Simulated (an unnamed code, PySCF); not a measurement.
The cost of calculations on C2H4F2O

C2H4F2O (SMILES COC(F)F) has 9 atoms, and is taken here as neutral and with spin multiplicity 1. A run at the CCSD(T)/def2-QZVPP level (405 basis functions) needed 19 s in the unnamed code, on one NVIDIA H100 GPU and 2 threads of an AMD EPYC 7R13 (Zen 3).

Neighbour distances: C–F 1.34 to 1.36 Å, C–O 1.35 to 1.42 Å, C–H 1.09 to 1.10 Å. Single points, computed with the unnamed code.

Method     Basis                       Energy (hartree)  Correlation energy (hartree)  HOMO–LUMO gap (eV)  Dipole (D)  Wall time  Hardware                                            Notes
BLYP-D4    def2-TZVPP (211 functions)  −353.62264        –                             7.69                –           1.7 s      2 threads, AMD EPYC 7R13 (Zen 3)
revPBE-D4  def2-TZVPP (211 functions)  −353.57650        –                             7.82                –           1.7 s      2 threads, AMD EPYC 7R13 (Zen 3)
B97M-V     def2-TZVPP (211 functions)  −353.58193        –                             8.50                –           6.5 s      2 threads, AMD EPYC 7R13 (Zen 3)
r²SCAN-D4  def2-TZVPP (211 functions)  −353.51412        –                             8.99                2.76        3.5 s      2 threads, AMD EPYC 7R13 (Zen 3)                    also forces
HSE06-D4   def2-TZVPP (211 functions)  −353.30253        –                             9.52                –           3.0 s      2 threads, AMD EPYC 7R13 (Zen 3)
LC-ωPBE    def2-TZVPP (211 functions)  −353.48134        –                             15.20               –           2.4 s      2 threads, AMD EPYC 7R13 (Zen 3)
PBE0-D4    def2-TZVPP (211 functions)  −353.31852        –                             10.30               –           2.4 s      2 threads, AMD EPYC 7R13 (Zen 3)
B2PLYP     def2-TZVPP (211 functions)  −353.45268        –                             –                   –           4.7 s      2 threads, AMD EPYC 7R13 (Zen 3)                    5 frozen orbitals
RPA@PBE    def2-TZVPP (211 functions)  −353.54768        −1.65375                      –                   –           5.5 s      2 threads, AMD EPYC 7R13 (Zen 3)                    5 frozen orbitals
CCSD(T)    def2-TZVPP (211 functions)  −353.08288        −1.12695                      –                   –           2.6 s      1 × NVIDIA H100 + 2 threads, AMD EPYC 7R13 (Zen 3)  5 frozen orbitals
CCSD(T)    def2-QZVPP (405 functions)  −353.18382        −1.21214                      –                   –           19 s       1 × NVIDIA H100 + 2 threads, AMD EPYC 7R13 (Zen 3)  5 frozen orbitals

At the same numerical settings on the same kind of machine, B97M-V/def2-TZVPP took about 3.8 times as long as BLYP-D4/def2-TZVPP, PBE0-D4/def2-TZVPP about 1.4 times and B2PLYP/def2-TZVPP about 2.7 times. No ratio to BLYP-D4/def2-TZVPP is drawn for some of the others, because of different hardware or settings or possibly different loads on the hosts.

Neighbour distances: C–F 1.34 to 1.36 Å, C–O 1.35 to 1.42 Å, C–H 1.09 to 1.10 Å. Single points, computed with the unnamed code. Settings: cc-pVDZ (90 functions). Each one ran with 1 thread of an Arm Neoverse V2.

Method  Energy (hartree)  Correlation energy (hartree)  HOMO–LUMO gap (eV)  Wall time  Notes
BLYP    −353.45562        –                             7.81                5.7 s
HF      −351.81992        –                             17.91               2.4 s
MP2     −352.65016        −0.83024                      –                   2.8 s      5 frozen orbitals

With matching settings and hardware, MP2 took about 0.49 times as long as BLYP. A ratio under one can come from fewer iterations or a quieter host.

Another geometry was used too. Neighbour distances: C–F 1.34 Å, C–O 1.35 to 1.42 Å, C–H 1.09 to 1.10 Å. No bond of normal length joins C2H4FO and F, which come within 2.04 Å. The geometry need not be a minimum. Single points, run with PySCF 2.14.0. Settings: cc-pVDZ (90 functions). Each run used 1 thread of an Arm Neoverse V2.

Method  Energy (hartree)  HOMO–LUMO gap (eV)  Dipole (D)  Notes
M06-L   −353.41002        3.75                4.73
PBE0    −353.08091        6.32                4.79
B2PLYP  −353.14725        –                   –           5 frozen orbitals

The CCSD(T)/def2-QZVPP run was launched with:
    dft run in.yaml --threads 2 --pin off --events-out ev --progress --plain --max-ram 22528MiB --backend cuda --devices 0, --max-vram 18GiB

Times are wall-clock times, each measured once on a shared host, where other jobs can slow it. Other jobs may have used the GPU too. The unnamed code was a development build of December 2026, and later builds may differ in speed. Unless noted, its times include a search for a lower state from other starts. Results belong to these settings; their convergence is not shown here.
